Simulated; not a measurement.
C38H12F6S12 at 7 levels of theory: results, times and hardware

C38H12F6S12 (SMILES FC(F)(F)c1cc2sc(-c3cc4sc(-c5cc6sc(-c7cc8sc(-c9cc%10sc(-c%11cc%12sc(C(F)(F)F)cc%12s%11)cc%10s9)cc8s7)cc6s5)cc4s3)cc2s1) has 68 atoms, and is taken here as neutral and with spin multiplicity 1. A run at the MP2/def2-SVP level (892 basis functions) took 24 s, on one NVIDIA H100 GPU and 11 threads of an AMD EPYC 7R13 (Zen 3), building on an earlier run. Every run below took under a minute.

Neighbour distances: C–S 1.73 to 1.76 Å, C–F 1.34 to 1.35 Å, C–C 1.38 to 1.49 Å, C–H 1.09 Å. Single points, run with an electronic-structure code. Settings: no search from other starts. Each run used one NVIDIA H100 GPU and 11 threads of an AMD EPYC 7R13 (Zen 3).

Method     Basis                       Energy (hartree)  Correlation energy (hartree)  HOMO–LUMO gap (eV)  Dipole (D)  Wall time  Notes
PBE-D4     def2-TZVP (1880 functions)  −6829.42772       –                             1.38                0.23        17 s       density fitting; started from an earlier run; also forces
r²SCAN-D4  def2-TZVP (1880 functions)  −6832.34111       –                             1.48                0.26        18 s       density fitting; started from an earlier run; also forces
HF         6-31G (576 functions)       −6811.39494       –                             6.63                –           3.1 s      density fitting
B3LYP-D4   6-31G (576 functions)       −6831.81480       –                             2.33                –           3.5 s      density fitting
PBE0-D4    def2-TZVP (1880 functions)  −6829.83105       –                             2.52                –           16 s       density fitting; started from an earlier run
PBE0-DH    6-31G (576 functions)       −6826.61556       –                             –                   –           35 s       104 frozen orbitals; density fitting; also forces
MP2        def2-SVP (892 functions)    −6817.36478       −7.60013                      –                   –           24 s       104 frozen orbitals; started from an earlier run

No ratio to PBE-D4/def2-TZVP is drawn for the higher levels, because of different settings or a start from an earlier run.

The MP2/def2-SVP run was launched with:
    dft run in.yaml --threads 11 --pin off --events-out ev --progress --plain --max-ram 166912MiB --backend cuda --devices 0, --max-vram 75GiB

Times are wall-clock times, each measured once on a shared host, where other jobs can slow it. The program was a development build of December 2026, and later builds may differ in speed. Results belong to these settings; their convergence is not shown here.
